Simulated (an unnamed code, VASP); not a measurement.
# W5PtTe: PBE and r²SCAN

The system is a crystal of composition W5PtTe. A run at the r²SCAN level (7 atoms, 8×8×4 k mesh) took 34 s in the unnamed code, on 1 thread of an Intel Xeon Platinum 8375C (Ice Lake).

Starting cell: 7 atoms, space group P4/mmm, edges of 4.119, 4.119 and 7.334 Å, angles of 90°, 17.77 Å³ per atom. Relaxation of cell and atoms, run with VASP 6.6.1. Settings: plane waves to 500 eV with PAW (Pt, Te, W_sv); a 4×4×2 k mesh; no spin polarisation; PBE. Result: relaxed volume 17.96 Å³/atom, no gap.

Another cell: 7 atoms, space group P4/mmm, edges of 3.971, 3.971 and 8.037 Å, angles of 90°, 18.10 Å³ per atom. Single point with forces and stress, computed with the unnamed code. Settings: plane waves to 500 eV with PAW; an 8×8×4 k mesh; no spin polarisation. r²SCAN took 34 s on 1 thread of an Intel Xeon Platinum 8375C (Ice Lake). Result: no gap, pressure −4.0 GPa, largest force 0.204 eV/Å.

The r²SCAN run was launched with `dft run input.yaml --threads 1 --pin off --max-ram 2560MiB --backend cpu --events-out ev --progress --plain --runs-dir out`.

Each time is the wall time of a single run on a shared host, where other jobs can slow it. The times of the unnamed code are those of a development build of December 2026. Results belong to these settings; their convergence is not shown here.
